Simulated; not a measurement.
What BLYP and CCSD(T) cost for CH5BOSi

CH5BOSi has 9 atoms, and is taken here as neutral and with spin multiplicity 1. A run at the CCSD(T)/def2-TZVPP level (205 basis functions) finished in 40 s, on 2 threads of an Intel Xeon 6975P-C (Granite Rapids). Every run below took under a minute.

Neighbour distances include: Si–O 1.81 Å, Si–C 2.25 Å, B–Si 2.01 Å, C–O 1.29 Å. Single points, computed with an electronic-structure code. Hardware for each run: 2 threads of an Intel Xeon 6975P-C (Granite Rapids).

Method        Basis                       Energy (hartree)  Correlation energy (hartree)  HOMO–LUMO gap (eV)  Dipole (D)  Wall time  Notes
BLYP-D4       def2-TZVPP (205 functions)  −430.66862        –                             3.23                –           2.4 s
revPBE-D4     def2-TZVPP (205 functions)  −430.62346        –                             3.28                –           2.4 s
B97M-V        def2-TZVPP (205 functions)  −430.62048        –                             3.73                –           8.5 s
r²SCAN-D4     def2-TZVPP (205 functions)  −430.59952        –                             3.63                1.14        5.5 s      also forces
CAM-B3LYP-D4  def2-TZVPP (205 functions)  −430.64649        –                             7.80                –           3.9 s
HSE06-D4      def2-TZVPP (205 functions)  −430.40503        –                             4.57                –           2.5 s
PBE0-D4       def2-TZVPP (205 functions)  −430.41969        –                             5.35                –           2.6 s
PBE-QIDH      def2-TZVPP (205 functions)  −430.30385        –                             –                   –           6.5 s      8 frozen orbitals
MP2           def2-QZVPP (391 functions)  −429.95987        −0.67026                      –                   –           23 s       8 frozen orbitals
RPA@PBE       def2-TZVPP (205 functions)  −430.28784        −1.07012                      –                   –           6.0 s      8 frozen orbitals
CCSD(T)       def2-TZVPP (205 functions)  −429.96615        −0.69198                      –                   –           40 s       8 frozen orbitals

At the same numerical settings on the same kind of machine, PBE-QIDH/def2-TZVPP took about 2.8 times as long as BLYP-D4/def2-TZVPP, RPA@PBE/def2-TZVPP about 2.6 times and CCSD(T)/def2-TZVPP about 17 times. No ratio to BLYP-D4/def2-TZVPP is drawn for r²SCAN-D4/def2-TZVPP or MP2/def2-QZVPP, since the runs differ in settings.

The CCSD(T)/def2-TZVPP run was launched with:
    dft run in.yaml --threads 2 --pin off --events-out ev --progress --plain --max-ram 4352MiB

Each time is the wall time of a single run on a shared host, where other jobs can slow it. The times of the program are those of a development build of December 2026. Unless noted, its times include a search for a lower state from other starts. Results belong to these settings; their convergence is not shown here.
